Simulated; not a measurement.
C3H8GeO2: results and run times by method

C3H8GeO2 (SMILES CC1C[O][GeH2][O]1) has 14 atoms, and is taken here as neutral and with spin multiplicity 1. A run at the CCSD(T)/def2-SVP level (142 basis functions) took 30 s, on 4 threads of an Arm Neoverse V2. Every run below took under a minute.

Neighbour distances include: Ge–O 1.79 Å, C–O 1.42 to 1.43 Å, C–C 1.51 to 1.54 Å, Ge–H 1.53 Å. Single points, run with an electronic-structure code. Each run used 4 threads of an Arm Neoverse V2.

Method   Basis                       Energy (hartree)  Correlation energy (hartree)  Wall time  Notes
MP2      def2-TZVPP (315 functions)  −2344.72840       −1.23748                      7.8 s      14 frozen orbitals
CCSD(T)  def2-SVP (142 functions)    −2343.99740       −1.09013                      30 s       14 frozen orbitals

No ratio is drawn from the two times, since the runs differ in settings.

Another geometry was used too. Neighbour distances include: Ge–O 1.77 to 1.78 Å, C–O 1.41 to 1.42 Å, C–C 1.52 to 1.54 Å, Ge–H 1.50 to 1.51 Å. Single point, run with an electronic-structure code. Settings: def2-SVP (142 functions); no search from other starts. r²SCAN-D4 took 1.8 s on 4 threads of an Arm Neoverse V2. Result: energy −2345.98690 hartree.

The CCSD(T)/def2-SVP run was launched with:
    dft run input.yaml --threads 4 --pin off --max-ram 7830MiB --events-out events.jsonl --progress --plain --runs-dir runs

Each time is the wall time of a single run on a shared host, where other jobs can slow it. The times of the program are those of a development build of December 2026. Unless noted, its times include a search for a lower state from other starts. Results belong to these settings; their convergence is not shown here.
